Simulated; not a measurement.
# The cost of calculations on Hf32P2O62

The system is a supercell of composition Hf32P2O62 with a charge of −1 per cell. A run at the HSE06 level (96 atoms, 1×1×1 shifted k mesh) took 1.8 min, on one NVIDIA H100 GPU and 11 threads of an AMD EPYC 7R13 (Zen 3). Every run below took under five minutes.

Cell: 96 atoms, edges of 10.192, 10.353 and 10.541 Å, angles of 90°, 99.6° and 90°, 11.42 Å³ per atom. Single point with forces, populations and analysis of states, run with an electronic-structure code. Settings: plane waves to 420 eV with PAW; a 1×1×1 shifted k mesh; spin-polarised; symmetry off. HSE06 took 1.8 min on one NVIDIA H100 GPU and 11 threads of an AMD EPYC 7R13 (Zen 3). Result: gap 1.26 eV, largest force 0.238 eV/Å, net moment 1.00 μB.

Starting cell: 96 atoms, edges of 10.192, 10.353 and 10.541 Å, angles of 90°, 99.6° and 90°, 11.42 Å³ per atom. Its atoms' positions may differ from those above. Relaxation of the atoms, run with an electronic-structure code. Further output: populations. Settings: plane waves to 420 eV with PAW; a 1×1×1 shifted k mesh; spin-polarised; symmetry off. PBEsol took 18 s on one NVIDIA H100 GPU and 11 threads of an AMD EPYC 7R13 (Zen 3). Result: gap 0.39 eV, net moment 1.00 μB.

The HSE06 run was launched with `dft run in.yaml --threads 11 --pin off --max-ram 112100MiB --runs-dir r --events-out ev --progress --plain --backend cuda --devices 0, --max-vram 75GiB`.

Each time is the wall time of a single run on a shared host, where other jobs can slow it. Other jobs may have used the GPU too. The program was a development build of December 2026, and later builds may differ in speed. With spin, its times can include a search for a lower state. Gaps lie between the cell's highest filled and lowest empty level on the k mesh. The results hold for the settings shown, and need not be converged.
